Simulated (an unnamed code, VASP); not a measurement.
CaCd2As2 at 2 levels of theory: results, times and hardware

The system is a crystal of composition CaCd2As2. A relaxation of cell and atoms at the r²SCAN+rVV10 level (5 atoms, 8×8×8 k mesh) finished in 2.1 min in the unnamed code, on 2 threads of an Arm Neoverse V1.

Starting cell: 5 atoms, space group I4/mmm, edges of 7.274 Å, angles of 146.8°, 146.8° and 47.7°, 23.01 Å³ per atom. Relaxation of cell and atoms, computed with the unnamed code. Settings: plane waves to 500 eV with PAW; an 8×8×8 k mesh; no spin polarisation. r²SCAN+rVV10 took 2.1 min on 2 threads of an Arm Neoverse V1. Result: relaxed volume 23.61 Å³/atom, gap 0.07 eV.

The cell is the same as at the start above. Single point with forces and stress, computed with VASP 6.6.1. Settings: plane waves to 500 eV with PAW (As, Ca_sv, Cd); an 8×8×8 k mesh; no spin polarisation; PBEsol. Result: no gap, pressure 0.4 GPa, largest force 0.047 eV/Å.

The r²SCAN+rVV10 run was launched with:
    dft run input.yaml --threads 2 --pin off --max-ram 2211MiB --backend cpu --events-out ev --progress --plain --runs-dir out

Each time is the wall time of a single run on a host shared with other jobs, which makes it rough. The times of the unnamed code are those of a development build of December 2026. Gaps are read on the k mesh, which can miss the band edges. The results hold for the settings shown, and need not be converged.
